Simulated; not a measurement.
# How long does CCSD(T) take for BH3S2O?

BH3S2O has 7 atoms, and is taken here as neutral and with spin multiplicity 1. A run at the CCSD(T)/def2-TZVPP level (188 basis functions) needed 57 s, on 2 threads of an Arm Neoverse V2.

Neighbour distances: S–O 1.60 to 2.01 Å, B–S 1.67 Å, S–H 1.35 to 1.36 Å, B–H 1.18 Å. Single points, computed with an electronic-structure code. Settings: def2-TZVPP (188 functions). Hardware for each run: 2 threads of an Arm Neoverse V2.
- PBE-D4: 2.2 s; energy −897.74952 hartree
- r²SCAN-D4: 4.2 s; energy −898.08886 hartree
- B3LYP-D4: 2.9 s; energy −898.24197 hartree
- PBE0-D4: 2.7 s; energy −897.79638 hartree, HOMO–LUMO gap 2.89 eV
- ωB97M-V: 9.5 s; energy −898.09761 hartree
- CCSD(T) (12 frozen orbitals): 57 s; energy −897.03902 hartree, correlation energy −0.79967 hartree

With matching settings and hardware, r²SCAN-D4 took about 1.9 times as long as PBE-D4, ωB97M-V about 4.3 times and CCSD(T) about 26 times.

The CCSD(T) run was launched with `dft run in.yaml --threads 2 --pin off --events-out ev --progress --plain --max-ram 4352MiB`.

Each time is the wall time of a single run on a shared host, where other jobs can slow it. The times of the program are those of a development build of December 2026. Unless noted, its times include a search for a lower state from other starts. The results hold for the settings shown, and need not be converged.
